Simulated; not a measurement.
# Timings for Ga46SiO72: PBEsol and HSE06

The system is a supercell of composition Ga46SiO72 with a charge of −1 per cell. A run at the HSE06 level (119 atoms, 1×1×1 shifted k mesh) needed 2.0 min, on one NVIDIA GB200 GPU and 8 threads of an Arm Neoverse V2. Every run below took under five minutes.

Cell: 119 atoms, edges of 12.277, 9.142 and 11.621 Å, angles of 90°, 103.7° and 90°, 10.65 Å³ per atom. Single point with forces, populations and analysis of states, run with an electronic-structure code. Settings: plane waves to 420 eV with PAW; a 1×1×1 shifted k mesh; spin-polarised; symmetry off. HSE06 took 2.0 min on one NVIDIA GB200 GPU and 8 threads of an Arm Neoverse V2. Result: gap 0.89 eV, largest force 0.907 eV/Å, net moment 1.00 μB.

The forces show that the atoms are well away from equilibrium.

Starting cell: 119 atoms, edges of 12.277, 9.142 and 11.621 Å, angles of 90°, 103.7° and 90°, 10.65 Å³ per atom. Its atoms' positions may differ from those above. Relaxation of the atoms, run with an electronic-structure code. Further output: populations. Settings: plane waves to 420 eV with PAW; a 1×1×1 shifted k mesh; spin-polarised; symmetry off. PBEsol took 12 s on one NVIDIA GB200 GPU and 8 threads of an Arm Neoverse V2. Result: gap 0.20 eV, net moment 1.00 μB.

The HSE06 run was launched with `dft run in.yaml --threads 8 --pin off --max-ram 118750MiB --runs-dir r --events-out ev --progress --plain --backend cuda --devices 0, --max-vram 170GiB`.

Times are wall-clock times, each measured once on a shared host, where other jobs can slow it. Other jobs may have used the GPU too. The program was a development build of December 2026, and later builds may differ in speed. With spin, its times can include a search for a lower state. Gaps lie between the cell's highest filled and lowest empty level on the k mesh. Results belong to these settings; their convergence is not shown here.
